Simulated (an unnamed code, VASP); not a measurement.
Sr2HfO4: results and run times by method

The system is a crystal of composition Sr2HfO4. A relaxation of cell and atoms at the r²SCAN+rVV10 level (7 atoms, 4×4×8 k mesh) needed 78 min in VASP, with 1 MPI rank on an Intel Xeon.

Starting cell: 7 atoms, space group P4/mmm, edges of 6.051, 6.051 and 3.293 Å, angles of 90°, 17.23 Å³ per atom. Relaxation of cell and atoms, computed with VASP 6.6.1. Settings: plane waves to 660 eV with PAW (Hf_pv, O, Sr_sv); a 4×4×8 k mesh; no spin polarisation. r²SCAN+rVV10 took 78 min with 1 MPI rank on an Intel Xeon. Result: relaxed volume 17.38 Å³/atom, no gap.

The time of r²SCAN+rVV10 includes a first relaxation with PBE, which took 28 min.

Starting cell: 14 atoms, space group P1, edges of 6.041, 6.097 and 6.575 Å, angles of 91.2°, 90.9° and 88.7°, 17.29 Å³ per atom. Relaxation of cell and atoms, computed with the unnamed code. Settings: plane waves to 420 eV with PAW; a 4×4×4 k mesh; no spin polarisation; PBEsol. Result: relaxed volume 17.18 Å³/atom, gap 3.63 eV.

Each step of the r²SCAN+rVV10 run was launched with:
    mpirun -np 1 vasp_std > vasp.out

Each time is the wall time of a single run on a host shared with other jobs, which makes it rough. Gaps are read on the k mesh, which can miss the band edges. The results hold for the settings shown, and need not be converged.
